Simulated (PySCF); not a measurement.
# Timings for TaNF3: BLYP, CAM-B3LYP and more

TaNF3 has 5 atoms, and is taken here with a charge of −1 and with spin multiplicity 1. A run at the CAM-B3LYP level (88 basis functions) finished in 6.1 s in PySCF, on 2 threads of an Arm Neoverse N1, building on an earlier run.

Neighbour distances: Ta–F 1.96 Å, Ta–N 1.74 Å. Single points with forces, computed with PySCF 2.14.0. Settings: Ta def2-SVP with ECP60, N def2-SVP, F def2-SVP (88 functions); density fitting; started from an earlier run. Hardware for each run: 2 threads of an Arm Neoverse N1.

| Method | Energy (hartree) | HOMO–LUMO gap (eV) | Wall time |
| --- | --- | --- | --- |
| BLYP | −411.25918 | 3.56 | 5.1 s |
| revPBE | −411.24540 | 3.76 | 4.8 s |
| CAM-B3LYP | −411.14950 | 7.68 | 6.1 s |
| ωB97X | −411.21346 | 9.85 | 6.0 s |

No ratio to BLYP is drawn for CAM-B3LYP or ωB97X, because of a start from an earlier run.

The CAM-B3LYP run was launched with `OMP_NUM_THREADS=2 python run.py`.

Times are wall-clock times, each measured once on a shared host, where other jobs can slow it. The results hold for the settings shown, and need not be converged.
